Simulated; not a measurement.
The cost of calculations on CH7N3W

CH7N3W has 12 atoms, and is taken here with a charge of +1 and with spin multiplicity 2. A run at the PBE0-D4/def2-TZVP level (206 basis functions) took 44 s, on 4 threads of an Arm Neoverse V1. Every run below took under five minutes.

Neighbour distances: W–N 1.96 Å, W–C 1.74 Å, N–H 1.01 to 1.02 Å, C–H 1.09 Å. Single points, computed with an electronic-structure code. Settings: def2-TZVP (206 functions); unrestricted; no search from other starts; core potential. Hardware for each run: 4 threads of an Arm Neoverse V1.

Method   Energy (hartree)  Wall time  Notes
PBE-D4   −273.32291        11 s       started from an earlier run
PBE0-D4  −273.25657        44 s
ωB97X-V  −273.38893        90 s       started from an earlier run

No ratio to PBE-D4 is drawn for PBE0-D4 or ωB97X-V, because of different settings or a start from an earlier run.

The PBE0-D4 run was launched with:
    dft run in.yaml --threads 4 --pin off --events-out ev --progress --plain --max-ram 4787MiB

Times are wall-clock times, each measured once on a shared host, where other jobs can slow it. The program was a development build of December 2026, and later builds may differ in speed. Results belong to these settings; their convergence is not shown here.
